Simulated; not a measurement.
# The cost of calculations on Mo32AsS63

The system is a supercell of composition Mo32AsS63. A run at the HSE06 level (96 atoms, 1×1×1 shifted k mesh) took 2.0 min, on one NVIDIA H100 GPU and 4 threads of an AMD EPYC 7R13 (Zen 3), building on an earlier run. Every run below took under five minutes.

Cell: 96 atoms, edges of 12.489, 12.489 and 12.083 Å, angles of 90°, 90° and 120°, 17.00 Å³ per atom. Single points with forces, run with an electronic-structure code. Settings: spin-polarised; total moment held. Hardware for each run: one NVIDIA H100 GPU and 4 threads of an AMD EPYC 7R13 (Zen 3).

| Method | Basis | k mesh | Gap (eV) | Largest force (eV/Å) | Net moment (μB) | Wall time | Notes |
| --- | --- | --- | --- | --- | --- | --- | --- |
| PBE | PAW (an earlier set), 420 eV | 2×2×2 shifted | none | 0.065 | 1.00 | 43 s | started from an earlier run; also populations, field gradients and analysis of states |
| r²SCAN | PAW (an earlier set), 500 eV | 1×1×1 shifted | 0.06 | 0.413 | 1.00 | 6.9 s |  |
| HSE06 | PAW (an earlier set), 420 eV | 1×1×1 shifted | – | 0.699 | – | 2.0 min | started from an earlier run; also populations, field gradients and analysis of states |

No ratio to PBE is drawn for r²SCAN or HSE06, since the runs differ in settings. At one k point in this cell, the results of HSE06 may be off.

Times are wall-clock times, each measured once on a host shared with other jobs, which makes it rough. Other jobs may have used the GPU too. The times of the program are those of a development build of December 2026. With spin, its times can include a search for a lower state. Gaps lie between the cell's highest filled and lowest empty level on the k mesh. Results belong to these settings; their convergence is not shown here.
